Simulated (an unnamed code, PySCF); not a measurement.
# The cost of calculations on C4H7F3OS

C4H7F3OS (SMILES CCS(=O)CC(F)(F)F) has 16 atoms, and is taken here as neutral and with spin multiplicity 1.

Neighbour distances include: S–O 1.46 Å, C–S 1.86 to 1.89 Å, C–F 1.34 Å, C–C 1.50 to 1.51 Å. Single points, run with the unnamed code. Hardware for each run: 4 threads of an Arm Neoverse V2.
- r²SCAN-D4 (def2-SVP, 165 functions; no search from other starts): 2.4 s; energy −928.73938 hartree
- HF (STO-3G, 56 functions): 0.26 s; energy −914.67406 hartree

No ratio is drawn from the two times, since the runs differ in settings.

Another geometry was used too. Neighbour distances include: S–O 1.45 Å, C–S 1.86 to 1.90 Å, C–F 1.34 Å, C–C 1.50 to 1.52 Å. TDDFT calculation with polarisability, computed with PySCF 2.14.0 (with in-house routines). Settings: def2-SVPD (255 functions); density fitting; PBE0 (6 singlets and 2 triplets). Result: lowest singlet excitation 5.61 eV, HOMO–LUMO gap 7.05 eV.

The r²SCAN-D4/def2-SVP run was launched with `dft run input.yaml --threads 4 --pin off --max-ram 7830MiB --events-out events.jsonl --progress --plain --runs-dir runs`.

Times are wall-clock times, each measured once on a shared host, where other jobs can slow it. The times of the unnamed code are those of a development build of December 2026. Unless noted, its times include a search for a lower state from other starts. Results belong to these settings; their convergence is not shown here.
